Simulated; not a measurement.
How long does CCSD(T) take for C2H7NOSi2?

C2H7NOSi2 (SMILES C#C[SiH2]O[SiH2]N) has 13 atoms, and is taken here as neutral and with spin multiplicity 1. A run at the CCSD(T)/def2-SVP level (127 basis functions) finished in 30 s, on 2 threads of an Intel Xeon at 2.7 GHz. Every run below took under a minute.

Neighbour distances include: Si–O 1.65 to 1.68 Å, Si–N 1.72 Å, Si–C 1.84 Å, C–C 1.22 Å. Single points, run with an electronic-structure code. Each run used 2 threads of an Intel Xeon at 2.7 GHz.

Method   Basis                       Energy (hartree)  Correlation energy (hartree)  Wall time  Notes
MP2      def2-TZVPP (306 functions)  −788.17617        −0.99210                      22 s       14 frozen orbitals
CCSD(T)  def2-SVP (127 functions)    −787.58910        −0.87514                      30 s       14 frozen orbitals

No cost ratio is given, since the runs differ in settings.

Another geometry was used too. Neighbour distances include: Si–O 1.62 to 1.63 Å, Si–N 1.72 Å, Si–C 1.85 Å, C–C 1.20 Å. Single point, computed with an electronic-structure code. Settings: def2-SVP (127 functions); no search from other starts. r²SCAN-D4 took 3.3 s on 2 threads of an Intel Xeon at 2.7 GHz. Result: energy −788.91364 hartree.

The CCSD(T)/def2-SVP run was launched with:
    dft run input.yaml --threads 2 --pin off --max-ram 4350MiB --events-out events.jsonl --progress --plain --runs-dir runs

Times are wall-clock times, each measured once on a shared host, where other jobs can slow it. The times of the program are those of a development build of December 2026. Unless noted, its times include a search for a lower state from other starts. Results belong to these settings; their convergence is not shown here.
